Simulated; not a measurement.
# B4N3H6Cl at 3 levels of theory: results, times and hardware

B4N3H6Cl (SMILES BN1BNB(Cl)NB1) has 14 atoms, and is taken here as neutral and with spin multiplicity 1. A run at the CCSD(T)/def2-SVP level (146 basis functions) took 70 s, on 2 threads of an Arm Neoverse V1. Every run below took under five minutes.

Neighbour distances: B–Cl 1.78 Å, B–N 1.43 to 1.46 Å, N–H 1.02 Å, B–H 1.21 to 1.22 Å. Single points, run with an electronic-structure code. Each one ran with 2 threads of an Arm Neoverse V1.

| Method | Basis | Energy (hartree) | Correlation energy (hartree) | Wall time | Notes |
| --- | --- | --- | --- | --- | --- |
| MP2 | def2-TZVPP (343 functions) | −726.70112 | −1.17735 | 20 s | 12 frozen orbitals |
| CCSD(T) | def2-SVP (146 functions) | −726.11161 | −1.03478 | 70 s | 12 frozen orbitals |

No cost ratio is given, since the runs differ in settings.

Another geometry was used too. Neighbour distances: B–Cl 1.74 Å, B–N 1.41 to 1.44 Å, N–H 1.01 Å, B–H 1.17 Å. Single point, computed with an electronic-structure code. Settings: def2-SVP (146 functions); no search from other starts. r²SCAN-D4 took 4.5 s on 2 threads of an Arm Neoverse V1. Result: energy −727.25123 hartree, HOMO–LUMO gap 6.10 eV.

The CCSD(T)/def2-SVP run was launched with `dft run input.yaml --threads 2 --pin off --max-ram 5220MiB --events-out events.jsonl --progress --plain --runs-dir runs`.

Each time is the wall time of a single run on a shared host, where other jobs can slow it. The times of the program are those of a development build of December 2026. Unless noted, its times include a search for a lower state from other starts. Results belong to these settings; their convergence is not shown here.
